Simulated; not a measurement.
# B2SiH2OF at 2 levels of theory: results, times and hardware

B2SiH2OF (SMILES B[Si](F)B=O) has 7 atoms, and is taken here as neutral and with spin multiplicity 2. A run at the r²SCAN-D4/def2-SVP level (84 basis functions) finished in 7.8 s, on 1 thread of an Arm Neoverse N1.

Neighbour distances: Si–F 1.65 Å, B–Si 1.88 to 1.93 Å, B–O 1.19 Å, B–H 1.17 Å. Single points, computed with an electronic-structure code. Settings: unrestricted. Hardware for each run: 1 thread of an Arm Neoverse N1.

| Method | Basis | Energy (hartree) | Wall time | Notes |
| --- | --- | --- | --- | --- |
| r²SCAN-D4 | def2-SVP (84 functions) | −515.08575 | 7.8 s | no search from other starts |
| HF | STO-3G (31 functions) | −507.40032 | 0.57 s |  |

No cost ratio is given, since the runs differ in settings.

The r²SCAN-D4/def2-SVP run was launched with `dft run input.yaml --threads 1 --pin off --max-ram 2610MiB --events-out events.jsonl --progress --plain --runs-dir runs`.

Times are wall-clock times, each measured once on a host shared with other jobs, which makes it rough. The times of the program are those of a development build of December 2026. Unless noted, its times include a search for a lower state from other starts. The results hold for the settings shown, and need not be converged.
